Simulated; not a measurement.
# How long does CCSD(T) take for Pd2Te3?

Pd2Te3 has 5 atoms, and is taken here as neutral and with spin multiplicity 1. A run at the CCSD(T)/def2-SVP level (140 basis functions) finished in 2.9 min, on 4 threads of an Arm Neoverse V2, building on an earlier run. Every run below took under five minutes.

Neighbour distances: Te–Te 2.90 Å, Pd–Te 2.58 to 2.70 Å, Pd–Pd 2.70 Å. Single points, run with an electronic-structure code. Settings: no search from other starts. Hardware for each run: 4 threads of an Arm Neoverse V2.

| Method | Basis | Energy (hartree) | Correlation energy (hartree) | HOMO–LUMO gap (eV) | Dipole (D) | Wall time | Notes |
| --- | --- | --- | --- | --- | --- | --- | --- |
| PBE-D4 | def2-TZVP (230 functions) | −1060.14725 | – | 0.36 | 0.42 | 4.8 s | core potential; started from an earlier run; also forces |
| r²SCAN-D4 | def2-TZVP (230 functions) | −1060.50213 | – | 0.46 | – | 9.0 s | core potential; started from an earlier run |
| HF | STO-3G (135 functions) | −29420.17761 | – | 7.07 | – | 7.0 s |  |
| CAM-B3LYP-D4 | def2-TZVP (230 functions) | −1059.96111 | – | 3.77 | – | 9.0 s | core potential; started from an earlier run |
| HSE06-D4 | def2-TZVP (230 functions) | −1060.10018 | – | 1.11 | – | 8.0 s | core potential; started from an earlier run |
| PBE0-D4 | def2-TZVP (230 functions) | −1060.10534 | – | 1.84 | – | 12 s | core potential; started from an earlier run |
| B2PLYP | def2-TZVP (230 functions) | −1059.27196 | – | – | – | 14 s | 12 frozen orbitals; core potential; started from an earlier run |
| MP2 | def2-TZVP (230 functions) | −1057.68723 | −2.52628 | – | – | 27 s | 12 frozen orbitals; core potential; started from an earlier run |
| CCSD(T) | def2-SVP (140 functions) | −1056.26512 | −1.20256 | – | – | 2.9 min | 12 frozen orbitals; core potential; started from an earlier run |

No ratio to PBE-D4/def2-TZVP is drawn for the higher levels, since the runs differ in settings.

The CCSD(T)/def2-SVP run was launched with `dft run in.yaml --threads 4 --pin off --events-out ev --progress --plain --max-ram 4787MiB`.

Times are wall-clock times, each measured once on a host shared with other jobs, which makes it rough. The times of the program are those of a development build of December 2026. The results hold for the settings shown, and need not be converged.
